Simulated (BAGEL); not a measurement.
# How long does B3LYP take for AlHSBr?

AlHSBr has 4 atoms, and is taken here with a charge of +1 and with spin multiplicity 1. A run at the B3LYP/cc-pVDZ level (68 basis functions) finished in 4.5 s in BAGEL, on 1 thread of an Arm Neoverse V1. Every run below took under ten seconds.

Neighbour distances: Al–Br 2.27 Å, Al–S 2.19 Å, S–H 1.34 Å. Single points, computed with BAGEL 1.2.2. Settings: cc-pVDZ (68 functions); density fitting with qzvpp-jkfit. Each run used 1 thread of an Arm Neoverse V1.

| Method | Energy (hartree) | HOMO–LUMO gap (eV) | Wall time |
| --- | --- | --- | --- |
| HF | −3212.21126 | 8.68 | 1.7 s |
| B3LYP | −3215.18536 | 2.78 | 4.5 s |
| PBE0 | −3214.57089 | 3.25 | 4.5 s |

No ratio to HF is drawn for B3LYP or PBE0, because of a very short run.

The B3LYP run was launched with `BAGEL_NUM_THREADS=1 BAGEL calc.json > calc.out`.

Each time is the wall time of a single run on a host shared with other jobs, which makes it rough. The results hold for the settings shown, and need not be converged.
